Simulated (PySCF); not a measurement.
# BiH4: results and run times by method

BiH4 has 5 atoms, and is taken here with a charge of −1 and with spin multiplicity 1. A run at the B3LYP level (46 basis functions) needed 0.80 s in PySCF, on 2 threads of an Arm Neoverse V2, building on an earlier run. Every run below took under ten seconds.

Neighbour distances: Bi–H 1.80 to 2.13 Å. Single points with forces, run with PySCF 2.14.0. Settings: Bi def2-SVP with ECP60, H def2-SVP (46 functions); density fitting; started from an earlier run. Each one ran with 2 threads of an Arm Neoverse V2.

| Method | Energy (hartree) | HOMO–LUMO gap (eV) | Wall time |
| --- | --- | --- | --- |
| BP86 | −217.11632 | 2.85 | 0.90 s |
| B3LYP | −217.02926 | 4.15 | 0.80 s |

No cost ratio is given, because of a start from an earlier run. The highest filled level lies above zero in at least one run, where the extra charge is then held only by the finite basis.

The B3LYP run was launched with `OMP_NUM_THREADS=2 python run.py`.

Times are wall-clock times, each measured once on a host shared with other jobs, which makes it rough. The results hold for the settings shown, and need not be converged.
